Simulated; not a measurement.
# C4H5BF2S at 2 levels of theory: results, times and hardware

C4H5BF2S (SMILES FB(F)C12CC1C2S) has 13 atoms, and is taken here as neutral and with spin multiplicity 1. A run at the r²SCAN-D4/def2-SVP level (141 basis functions) needed 1.9 s, on 4 threads of an Arm Neoverse V2. Every run below took under ten seconds.

Neighbour distances include: C–S 1.81 Å, B–F 1.32 Å, C–C 1.48 to 1.52 Å, B–C 1.52 Å. Single points, run with an electronic-structure code. Each run used 4 threads of an Arm Neoverse V2.

| Method | Basis | Energy (hartree) | Wall time | Notes |
| --- | --- | --- | --- | --- |
| r²SCAN-D4 | def2-SVP (141 functions) | −777.59528 | 1.9 s | no search from other starts |
| HF | STO-3G (49 functions) | −766.19072 | 0.18 s |  |

No ratio is drawn from the two times, since the runs differ in settings.

The r²SCAN-D4/def2-SVP run was launched with `dft run input.yaml --threads 4 --pin off --max-ram 7830MiB --events-out events.jsonl --progress --plain --runs-dir runs`.

Times are wall-clock times, each measured once on a shared host, where other jobs can slow it. The times of the program are those of a development build of December 2026. Unless noted, its times include a search for a lower state from other starts. Results belong to these settings; their convergence is not shown here.
